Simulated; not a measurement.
# Si2N2H4: results and run times by method

Si2N2H4 has 8 atoms, and is taken here as neutral and with spin multiplicity 1. A geometry optimisation at the B2PLYP/cc-pV(T+d)Z level (194 basis functions) finished in 87 s, on 4 threads of an AMD EPYC 7R43 (Zen 3). Every run below took under five minutes.

Neighbour distances at the start: Si–N 1.76 to 1.78 Å, N–N 1.48 Å, Si–H 1.42 to 1.47 Å. Geometry optimisations, run with an electronic-structure code. Settings: cc-pV(T+d)Z (194 functions). Each run used 4 threads of an AMD EPYC 7R43 (Zen 3).

| Method | Energy (hartree) | Dipole (D) | Wall time | Notes |
| --- | --- | --- | --- | --- |
| ωB97X-V | −690.77829 | 1.99 | 54 s |  |
| B2PLYP | −690.59023 | – | 87 s | 12 frozen orbitals |

No ratio is drawn from the two times, because of possibly different numbers of steps.

The B2PLYP run was launched with `dft run input.yaml --threads 4 --pin off --max-ram 8192MiB --backend cpu --events-out ev --progress --plain --runs-dir out`.

Each time is the wall time of a single run on a shared host, where other jobs can slow it. The program was a development build of December 2026, and later builds may differ in speed. Unless noted, its times include a search for a lower state from other starts. Results belong to these settings; their convergence is not shown here.
